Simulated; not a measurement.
# Timings for TaNi6Ga: PBE and r²SCAN

The system is a crystal of composition TaNi6Ga. A run at the r²SCAN level (8 atoms, 10×10×6 k mesh) took 3.2 min, on 2 threads of an AMD EPYC (Zen 3). Every run below took under five minutes.

Cell: 8 atoms, space group P4/mmm, edges of 3.596, 3.596 and 7.131 Å, angles of 90°, 11.53 Å³ per atom. Single points with forces and stress, run with an electronic-structure code. Settings: no spin polarisation.
- PBE (plane waves to 420 eV with PAW; 6×6×4 mesh): 15 s on 1 thread of an Arm Neoverse V2; no gap, pressure 7.4 GPa, largest force 0.001 eV/Å
- r²SCAN (plane waves to 500 eV with PAW; 10×10×6 mesh; also Bader charges and fields on a grid): 3.2 min on 2 threads of an AMD EPYC (Zen 3); no gap, pressure −0.4 GPa, largest force 0.008 eV/Å

No cost ratio is given, since the runs differ in hardware and settings.

The r²SCAN run was launched with `dft run input.yaml --threads 2 --pin off --max-ram 4096MiB --backend cpu --events-out ev --progress --plain --runs-dir out`.

Each time is the wall time of a single run on a shared host, where other jobs can slow it. The program was a development build of December 2026, and later builds may differ in speed. The results hold for the settings shown, and need not be converged.
